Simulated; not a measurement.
# The cost of calculations on C8H16

C8H16 has 24 atoms, and is taken here with a charge of +1 and with spin multiplicity 2. A run at the CCSD(T)/def2-TZVPP level (472 basis functions) finished in 6.8 min, on one NVIDIA H100 GPU and 4 threads of an AMD EPYC 7R13 (Zen 3). Every run below took under ten minutes.

Neighbour distances: C–C 1.52 to 1.53 Å, C–H 1.09 to 1.10 Å. Single points, run with an electronic-structure code. Settings: unrestricted. Each run used one NVIDIA H100 GPU and 4 threads of an AMD EPYC 7R13 (Zen 3).

| Method | Basis | Energy (hartree) | Correlation energy (hartree) | Wall time | Notes |
| --- | --- | --- | --- | --- | --- |
| PBE-D4 | def2-TZVPP (472 functions) | −313.83792 | – | 15 s |  |
| r²SCAN-D4 | def2-TZVPP (472 functions) | −314.07257 | – | 21 s |  |
| B3LYP-D4 | def2-TZVPP (472 functions) | −314.29766 | – | 16 s |  |
| PBE0-D4 | def2-TZVPP (472 functions) | −313.88366 | – | 11 s |  |
| ωB97M-V | def2-TZVPP (472 functions) | −314.06564 | – | 19 s |  |
| B2PLYP | def2-TZVPP (472 functions) | −313.94145 | – | 12 s | 8 frozen orbitals |
| MP2 | def2-QZVPP (936 functions) | −313.49045 | −1.45945 | 57 s | 8 frozen orbitals |
| CCSD(T) | def2-TZVPP (472 functions) | −313.54073 | −1.52431 | 6.8 min | 8 frozen orbitals |

No ratio to PBE-D4/def2-TZVPP is drawn for the higher levels, because of different settings or searches for a lower state. The T1 diagnostic reaches 0.045, so coupled cluster is less dependable here than usual.

The CCSD(T)/def2-TZVPP run was launched with `dft run in.yaml --threads 4 --pin off --events-out ev --progress --plain --max-ram 46080MiB --backend cuda --devices 0, --max-vram 37GiB`.

Times are wall-clock times, each measured once on a host shared with other jobs, which makes it rough. Other jobs may have used the GPU too. The times of the program are those of a development build of December 2026. Unless noted, its times include a search for a lower state from other starts. The results hold for the settings shown, and need not be converged.
